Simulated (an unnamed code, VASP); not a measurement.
# How long does r²SCAN take for CaPbO3?

The system is a crystal of composition CaPbO3. A relaxation of cell and atoms at the r²SCAN+rVV10 level (10 atoms, 6×6×6 k mesh) took 1.7 min in the unnamed code, on 4 threads of an Arm Neoverse V1.

Starting cell: 10 atoms, space group R3c, edges of 5.934 Å, angles of 58.1°, 14.13 Å³ per atom. Relaxation of cell and atoms, run with the unnamed code. Settings: plane waves to 500 eV with PAW; a 6×6×6 k mesh; no spin polarisation. r²SCAN+rVV10 took 1.7 min on 4 threads of an Arm Neoverse V1. Result: relaxed volume 14.01 Å³/atom, gap 1.36 eV.

The cell is the same as at the start above. Single point with forces and stress, run with VASP 6.6.1. Settings: plane waves to 600 eV with PAW (Ca_sv, O, Pb_d); a 4×4×4 k mesh; no spin polarisation; PBEsol with 1 MPI rank on an Intel Xeon. Result: gap 1.10 eV, pressure 0.3 GPa, largest force 0.024 eV/Å.

The r²SCAN+rVV10 run was launched with `dft run input.yaml --threads 4 --pin off --max-ram 4608MiB --backend cpu --events-out ev --progress --plain --runs-dir out`.

Each time is the wall time of a single run on a host shared with other jobs, which makes it rough. The times of the unnamed code are those of a development build of December 2026. Gaps are read on the k mesh, which can miss the band edges. Results belong to these settings; their convergence is not shown here.
